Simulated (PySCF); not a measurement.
# EuH5O: results and run times by method

EuH5O has 7 atoms, and is taken here with a charge of −1 and with spin multiplicity 1. A run at the TPSSh level (70 basis functions) finished in 3.9 s in PySCF, on 2 threads of an Arm Neoverse V2, building on an earlier run. Every run below took under ten seconds.

Neighbour distances: Eu–O 2.58 Å, Eu–H 2.34 to 2.54 Å, O–H 0.99 Å. Single points with forces, run with PySCF 2.14.0. Settings: Eu lcecp-0-SVP with ECP53, H def2-SVP, O def2-SVP (70 functions); density fitting; 7 f electrons in the core, outside the multiplicity; started from an earlier run. Each run used 2 threads of an Arm Neoverse V2.

| Method | Energy (hartree) | HOMO–LUMO gap (eV) | Wall time |
| --- | --- | --- | --- |
| BLYP | −107.45762 | 2.94 | 2.8 s |
| TPSSh | −107.51929 | 3.95 | 3.9 s |

No cost ratio is given, because of a start from an earlier run.

The TPSSh run was launched with `OMP_NUM_THREADS=2 python run.py`.

Each time is the wall time of a single run on a shared host, where other jobs can slow it. Results belong to these settings; their convergence is not shown here.
